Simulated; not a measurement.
Timings for Fe3AgH6S2O14: PBE and r²SCAN

The system is a periodic cell of composition Fe3AgH6S2O14. A run at the r²SCAN level (26 atoms, 6×6×6 k mesh) took 6.6 min, on 2 threads of an Arm Neoverse V2. Every run below took under ten minutes.

Cell: 26 atoms, space group R-3m, edges of 6.939 Å, angles of 63.8°, 9.84 Å³ per atom. Single points with forces, stress, populations and field gradients, computed with an electronic-structure code. Settings: a 6×6×6 k mesh; spin-polarised. Each run used 2 threads of an Arm Neoverse V2.

Method  Basis        Gap (eV)  Pressure (GPa)  Largest force (eV/Å)  Net moment (μB)  Wall time
PBE     PAW, 420 eV  none      2.3             0.238                 4.79             7.4 min
r²SCAN  PAW, 500 eV  0.48      −2.1            –                     15.00            6.6 min

No ratio is drawn from the two times, since the runs differ in settings.

The r²SCAN run was launched with:
    dft run input.yaml --threads 2 --pin off --max-ram 5120MiB --backend cpu --events-out ev --progress --plain --runs-dir out

Times are wall-clock times, each measured once on a shared host, where other jobs can slow it. The times of the program are those of a development build of December 2026. With spin, its times can include a search for a lower state. Gaps are read on the k mesh, which can miss the band edges. Some runs may not have reached the lowest state. Results belong to these settings; their convergence is not shown here.
